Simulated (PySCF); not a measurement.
What HF and MP2 cost for GeAsNH6

GeAsNH6 (SMILES [NH2][GeH2][AsH2]) has 9 atoms, and is taken here as neutral and with spin multiplicity 1. A run at the MP2/def2-SVPD level (144 basis functions) finished in 2.0 min in PySCF, on 1 thread of an Intel Xeon at 2.7 GHz.

Neighbour distances include: Ge–As 2.38 Å, Ge–N 1.83 Å, As–H 1.50 to 1.51 Å, Ge–H 1.52 to 1.54 Å. Single points, run with PySCF 2.14.0. Each one ran with 1 thread of an Intel Xeon at 2.7 GHz.

Method  Basis                      Energy (hartree)  Correlation energy (hartree)  HOMO–LUMO gap (eV)  Dipole (D)  Wall time  Notes
HF      def2-SVP (108 functions)   −4366.92951       –                             13.42               1.40        21 s       also forces
B3LYP   6-31G* (97 functions)      −4370.75887       –                             6.47                1.45        74 s       Cartesian functions; also forces
PBE0    def2-SVP (108 functions)   −4370.06319       –                             7.17                1.33        61 s       also forces
MP2     def2-SVPD (144 functions)  −4367.61469       −0.67498                      –                   –           2.0 min    19 frozen orbitals; also forces
CCSD    STO-3G (47 functions)      −4318.45812       −0.15500                      –                   –           1.9 s      19 frozen orbitals

At the same numerical settings on the same kind of machine, PBE0/def2-SVP took about 2.9 times as long as HF/def2-SVP. No ratio to HF/def2-SVP is drawn for B3LYP/6-31G*, MP2/def2-SVPD or CCSD/STO-3G, since the runs differ in settings.

The MP2/def2-SVPD run was launched with:
    OMP_NUM_THREADS=1 python run.py

Each time is the wall time of a single run on a shared host, where other jobs can slow it. Results belong to these settings; their convergence is not shown here.
